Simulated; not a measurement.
# Timings for BNH2Se: HF and r²SCAN

BNH2Se has 5 atoms, and is taken here as neutral and with spin multiplicity 3, which need not be its ground state. A run at the r²SCAN-D4/def2-SVP level (70 basis functions) took 3.6 s, on 1 thread of an Arm Neoverse V1. Every run below took under ten seconds.

Neighbour distances: B–N 1.24 Å, Se–H 1.44 Å, N–H 0.99 Å. No bond of normal length joins BNH and HSe, which come within 3.07 Å. Single points, computed with an electronic-structure code. Settings: unrestricted. Each one ran with 1 thread of an Arm Neoverse V1.

| Method | Basis | Energy (hartree) | Wall time | Notes |
| --- | --- | --- | --- | --- |
| r²SCAN-D4 | def2-SVP (70 functions) | −2481.82894 | 3.6 s | no search from other starts |
| HF | STO-3G (30 functions) | −2452.69794 | 0.54 s |  |

No cost ratio is given, since the runs differ in settings. ⟨S²⟩ of the unrestricted determinant reaches 2.20, against 2.00 for a pure spin state.

The r²SCAN-D4/def2-SVP run was launched with `dft run input.yaml --threads 1 --pin off --max-ram 2610MiB --events-out events.jsonl --progress --plain --runs-dir runs`.

Each time is the wall time of a single run on a shared host, where other jobs can slow it. The program was a development build of December 2026, and later builds may differ in speed. Unless noted, its times include a search for a lower state from other starts. The results hold for the settings shown, and need not be converged.
